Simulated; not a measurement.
# The cost of calculations on C4H6O2

C4H6O2 (SMILES O=CC1(O)CC1) has 12 atoms, and is taken here as neutral and with spin multiplicity 1. A run at the CCSD(T)/def2-TZVPP level (270 basis functions) needed 2.6 min, on 4 threads of an Intel Xeon Platinum 8488C (Sapphire Rapids). Every run below took under five minutes.

Neighbour distances: C–O 1.21 to 1.38 Å, C–C 1.47 to 1.51 Å, O–H 0.97 Å, C–H 1.08 to 1.11 Å. Single points, run with an electronic-structure code. Each one ran with 4 threads of an Intel Xeon Platinum 8488C (Sapphire Rapids).

| Method | Basis | Energy (hartree) | Correlation energy (hartree) | HOMO–LUMO gap (eV) | Dipole (D) | Wall time | Notes |
| --- | --- | --- | --- | --- | --- | --- | --- |
| PBE-D4 | def2-TZVPP (270 functions) | −306.21492 | – | 4.02 | 2.48 | 4.3 s | also forces |
| r²SCAN-D4 | def2-TZVPP (270 functions) | −306.40231 | – | 4.52 | 2.59 | 3.9 s | also forces |
| B3LYP-D4 | def2-TZVPP (270 functions) | −306.58188 | – | 6.04 | 2.63 | 7.0 s | also forces |
| PBE0-D4 | def2-TZVPP (270 functions) | −306.22679 | – | 6.54 | – | 5.5 s |  |
| ωB97X-V | def2-TZVPP (270 functions) | −306.47236 | – | 11.23 | – | 11 s |  |
| B2PLYP | def2-TZVPP (270 functions) | −306.32609 | – | – | – | 7.0 s | 6 frozen orbitals |
| MP2 | def2-QZVPP (522 functions) | −305.98247 | −1.20087 | – | – | 37 s | 6 frozen orbitals |
| CCSD(T) | def2-TZVPP (270 functions) | −305.96499 | −1.19722 | – | – | 2.6 min | 6 frozen orbitals |

On like hardware and at like settings, r²SCAN-D4/def2-TZVPP took about as long as PBE-D4/def2-TZVPP, and B3LYP-D4/def2-TZVPP about 1.6 times as long. No ratio to PBE-D4/def2-TZVPP is drawn for the other higher levels, since the runs differ in settings.

The CCSD(T)/def2-TZVPP run was launched with `dft run in.yaml --threads 4 --pin off --events-out ev --progress --plain --max-ram 10444MiB`.

Each time is the wall time of a single run on a host shared with other jobs, which makes it rough. The times of the program are those of a development build of December 2026. Unless noted, its times include a search for a lower state from other starts. Results belong to these settings; their convergence is not shown here.
